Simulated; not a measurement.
# C3H3Zn at 2 levels of theory: results, times and hardware

C3H3Zn (SMILES [Zn][C]1=CC1) has 7 atoms, and is taken here as neutral and with spin multiplicity 2. A run at the r²SCAN-D4/def2-SVP level (88 basis functions) needed 5.4 s, on 2 threads of an Intel Xeon at 2.5 GHz (Skylake/Cascade Lake). Every run below took under a minute.

Neighbour distances: Zn–C 2.11 Å, C–C 1.30 to 1.52 Å, C–H 1.06 to 1.09 Å. Single points, computed with an electronic-structure code. Settings: unrestricted. Each run used 2 threads of an Intel Xeon at 2.5 GHz (Skylake/Cascade Lake).

| Method | Basis | Energy (hartree) | Wall time | Notes |
| --- | --- | --- | --- | --- |
| r²SCAN-D4 | def2-SVP (88 functions) | −1894.94320 | 5.4 s | no search from other starts |
| HF | STO-3G (36 functions) | −1871.28842 | 20 s |  |

No ratio is drawn from the two times, since the runs differ in settings. ⟨S²⟩ of the unrestricted determinant reaches 2.03, against 0.75 for a pure spin state.

The r²SCAN-D4/def2-SVP run was launched with `dft run input.yaml --threads 2 --pin off --max-ram 4350MiB --events-out events.jsonl --progress --plain --runs-dir runs`.

Each time is the wall time of a single run on a host shared with other jobs, which makes it rough. The program was a development build of December 2026, and later builds may differ in speed. Unless noted, its times include a search for a lower state from other starts. Results belong to these settings; their convergence is not shown here.
